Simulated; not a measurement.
# The cost of calculations on Be2PtNi

The system is a crystal of composition Be2PtNi. A relaxation of cell and atoms at the r²SCAN level (4 atoms, 14×14×14 k mesh) took 42 s, on 1 thread of an Arm Neoverse V2. Every run below took under a minute.

Starting cell: 4 atoms, space group Fm-3m, edges of 3.869 Å, angles of 60°, 10.24 Å³ per atom. Relaxations of cell and atoms, computed with an electronic-structure code. Settings: a 14×14×14 k mesh; no spin polarisation.
- PBE (plane waves to 420 eV with PAW): 10 s on 1 thread of an Intel Xeon 6975P-C (Granite Rapids); relaxed volume 10.26 Å³/atom, no gap
- r²SCAN (plane waves to 500 eV with PAW): 42 s on 1 thread of an Arm Neoverse V2; relaxed volume 10.06 Å³/atom, no gap

No cost ratio is given, since the runs differ in hardware and settings.

The r²SCAN run was launched with `dft run input.yaml --threads 1 --pin off --max-ram 2560MiB --backend cpu --events-out ev --progress --plain --runs-dir out`.

Each time is the wall time of a single run on a host shared with other jobs, which makes it rough. The times of the program are those of a development build of December 2026. Results belong to these settings; their convergence is not shown here.
